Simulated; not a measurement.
# Ga3P3H6F6: results and run times by method

Ga3P3H6F6 has 18 atoms, and is taken here as neutral and with spin multiplicity 3, which need not be its ground state. A run at the PBE0-D4/def2-SVP level (264 basis functions) needed 99 s, on 4 threads of an Arm Neoverse V2. Every run below took under five minutes.

Neighbour distances: Ga–P 2.36 to 2.39 Å, Ga–F 1.75 to 1.80 Å, P–H 1.41 to 1.42 Å. Single points, computed with an electronic-structure code. Settings: def2-SVP (264 functions); unrestricted; no search from other starts. Each run used 4 threads of an Arm Neoverse V2.
- PBE-D4 (started from an earlier run): 45 s; energy −7398.05611 hartree
- r²SCAN-D4 (started from an earlier run): 1.9 min; energy −7399.61516 hartree
- PBE0-D4: 99 s; energy −7398.23945 hartree

No ratio to PBE-D4 is drawn for r²SCAN-D4 or PBE0-D4, because of different settings or a start from an earlier run.

The PBE0-D4 run was launched with `dft run in.yaml --threads 4 --pin off --events-out ev --progress --plain --max-ram 6963MiB`.

Each time is the wall time of a single run on a shared host, where other jobs can slow it. The times of the program are those of a development build of December 2026. Results belong to these settings; their convergence is not shown here.
